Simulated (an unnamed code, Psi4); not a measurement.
CH6In at 15 levels of theory: results, times and hardware

CH6In has 8 atoms, and is taken here with a charge of −1 and with spin multiplicity 1. A run at the CCSD(T)/def2-TZVPPD level (195 basis functions) needed 61 s in the unnamed code, on 2 threads of an Arm Neoverse V2, building on an earlier run.

Neighbour distances: In–C 2.25 Å, In–H 1.80 Å, C–H 1.10 Å. Single points, run with the unnamed code. Settings: no search from other starts. Each run used 2 threads of an Arm Neoverse V2.

Method        Basis                        Energy (hartree)  Correlation energy (hartree)  HOMO–LUMO gap (eV)  Wall time  Notes
PBE-D4        def2-TZVPD (147 functions)   −231.79717        –                             4.02                1.9 s      core potential; started from an earlier run; also forces
revPBE-D4     def2-TZVPD (147 functions)   −231.91375        –                             3.91                1.6 s      core potential; started from an earlier run
B97M-V        def2-TZVPD (147 functions)   −231.87655        –                             4.34                6.5 s      core potential; started from an earlier run
r²SCAN-D4     def2-TZVPD (147 functions)   −231.90462        –                             4.91                3.1 s      core potential; started from an earlier run
HF            STO-3G (38 functions)        −5723.62536       –                             20.55               0.20 s
CAM-B3LYP-D4  def2-TZVPD (147 functions)   −231.82226        –                             7.17                2.3 s      core potential; started from an earlier run
HSE06-D4      def2-TZVPD (147 functions)   −231.80297        –                             4.88                2.1 s      core potential; started from an earlier run
PBE0-D4       def2-TZVPD (147 functions)   −231.80858        –                             5.52                1.9 s      core potential; started from an earlier run
B2PLYP        def2-TZVPD (147 functions)   −231.59443        –                             –                   3.4 s      5 frozen orbitals; core potential; started from an earlier run
MP2           def2-TZVPD (147 functions)   −231.06303        −0.50582                      –                   1.5 s      5 frozen orbitals; core potential; started from an earlier run
RPA@PBE       def2-TZVPD (147 functions)   −231.34196        −0.81874                      –                   3.6 s      5 frozen orbitals; core potential; started from an earlier run
CCSD(T)       def2-TZVPPD (195 functions)  −231.12734        −0.56881                      –                   61 s       5 frozen orbitals; core potential; started from an earlier run

No ratio to PBE-D4/def2-TZVPD is drawn for the higher levels, since the runs differ in settings.

Another geometry was used too. Neighbour distances: In–C 2.29 Å, In–H 1.76 Å, C–H 1.10 Å. Single points, computed with Psi4 1.11. Settings: def2-SVP (70 functions); core potential. Hardware for each run: 1 thread of an Intel Xeon 6975P-C (Granite Rapids).

Method   Energy (hartree)  Correlation energy (hartree)  HOMO–LUMO gap (eV)  Notes
PBE      −231.72512        –                             5.44
r²SCAN   −231.83917        –                             6.21
HSE06    −231.74526        –                             6.54
CCSD(T)  −230.82311        −0.32374                      –                   5 frozen orbitals

The CCSD(T)/def2-TZVPPD run was launched with:
    dft run in.yaml --threads 2 --pin off --events-out ev --progress --plain --max-ram 4352MiB

Times are wall-clock times, each measured once on a shared host, where other jobs can slow it. The times of the unnamed code are those of a development build of December 2026. Results belong to these settings; their convergence is not shown here.
